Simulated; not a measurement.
# The cost of calculations on ZnSn3

The system is a crystal of composition ZnSn3. A relaxation of cell and atoms at the r²SCAN level (4 atoms, 14×14×14 k mesh) finished in 8.3 min, on 1 thread of a virtual AMD Turin (Zen 5). Every run below took under ten minutes.

Starting cell: 4 atoms, space group I4/mmm, edges of 6.074 Å, angles of 137.3°, 137.3° and 62°, 25.50 Å³ per atom. Relaxations of cell and atoms, run with an electronic-structure code. Settings: a 14×14×14 k mesh; no spin polarisation.

| Method | Basis | Relaxed volume (Å³/atom) | Gap (eV) | Wall time | Hardware |
| --- | --- | --- | --- | --- | --- |
| PBE | PAW, 520 eV | 25.40 | none | 3.9 min | 2 threads, Arm Neoverse V1 |
| r²SCAN | PAW, 500 eV | 24.70 | none | 8.3 min | 1 thread, virtual AMD Turin (Zen 5) |

No cost ratio is given, since the runs differ in hardware and settings.

The r²SCAN run was launched with `dft run input.yaml --threads 1 --pin off --max-ram 3072MiB --backend cpu --events-out ev --progress --plain --runs-dir out`.

Times are wall-clock times, each measured once on a host shared with other jobs, which makes it rough. The program was a development build of December 2026, and later builds may differ in speed. Results belong to these settings; their convergence is not shown here.
